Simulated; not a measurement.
# The cost of calculations on MgCd3Te4

The system is a crystal of composition MgCd3Te4. A run at the r²SCAN level (8 atoms, 4×4×4 k mesh) took 24 s, on 2 threads of an Arm Neoverse V2. Every run below took under a minute.

Cell: 8 atoms, space group P-43m, edges of 6.534 Å, angles of 90°, 34.88 Å³ per atom. Single points with forces, stress and bands on a path, computed with an electronic-structure code. Settings: a 4×4×4 k mesh; no spin polarisation. Each run used 2 threads of an Arm Neoverse V2.

| Method | Basis | Gap (eV) | Pressure (GPa) | Largest force (eV/Å) | Wall time |
| --- | --- | --- | --- | --- | --- |
| PBE | PAW, 420 eV | 1.09 | 1.0 | 0.025 | 13 s |
| r²SCAN | PAW, 500 eV | 1.61 | 0.0 | 0.000 | 24 s |

No cost ratio is given, since the runs differ in settings.

The r²SCAN run was launched with `dft run input.yaml --threads 2 --pin off --max-ram 3686MiB --backend cpu --events-out ev --progress --plain --runs-dir out`.

Times are wall-clock times, each measured once on a host shared with other jobs, which makes it rough. The times of the program are those of a development build of December 2026. Gaps are read on the k mesh, which can miss the band edges. The results hold for the settings shown, and need not be converged.
